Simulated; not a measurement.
# TiW: results and run times by method

The system is a crystal of composition TiW. A run at the r²SCAN level (4 atoms, 10×10×10 k mesh) finished in 9.4 s, on 1 thread of an Intel Xeon Platinum 8488C (Sapphire Rapids).

Cell: 4 atoms, space group Fd-3m, edges of 4.510 Å, angles of 60°, 16.22 Å³ per atom. Single points with forces and stress, run with an electronic-structure code. Settings: no spin polarisation. Each one ran with 1 thread of an Intel Xeon Platinum 8488C (Sapphire Rapids).
- PBE (plane waves to 420 eV with PAW; 6×6×6 mesh): 1.5 s; no gap, pressure −0.2 GPa
- r²SCAN (plane waves to 500 eV with PAW; 10×10×10 mesh): 9.4 s; no gap, pressure −2.3 GPa

No ratio is drawn from the two times, since the runs differ in settings.

The r²SCAN run was launched with `dft run input.yaml --threads 1 --pin off --max-ram 2560MiB --backend cpu --events-out ev --progress --plain --runs-dir out`.

Each time is the wall time of a single run on a shared host, where other jobs can slow it. The program was a development build of December 2026, and later builds may differ in speed. Results belong to these settings; their convergence is not shown here.
